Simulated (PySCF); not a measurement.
# Timings for C7H13O2: ωB97X and PBE0

C7H13O2 (SMILES CCC(=C([O-])O)C(C)C) has 22 atoms, and is taken here with a charge of −1 and with spin multiplicity 1. An NMR calculation at the PBE0/pcSseg-1 level (218 basis functions) finished in 37 s in PySCF, on 1 thread of an Arm Neoverse V2.

Neighbour distances: C–O 1.26 to 1.41 Å, C–C 1.38 to 1.54 Å, O–H 0.96 Å, C–H 1.10 to 1.11 Å. NMR calculation, computed with PySCF 2.14.0 (with in-house routines). Settings: pcSseg-1 (218 functions); density fitting. PBE0 took 37 s on 1 thread of an Arm Neoverse V2. Result: mean C shielding 133.7 ppm, mean H shielding 30.10 ppm, HOMO–LUMO gap 4.78 eV.

The geometry is the same as above. Single point, run with PySCF 2.14.0 (with in-house routines). Settings: ma-def2-SVP (227 functions); density fitting; continuum solvent, dichloromethane. ωB97X-D3(BJ) took 25 s on 1 thread of an Arm Neoverse V2. Result: energy −425.02873 hartree, HOMO–LUMO gap 7.90 eV.

Each time is the wall time of a single run on a host shared with other jobs, which makes it rough. Results belong to these settings; their convergence is not shown here.
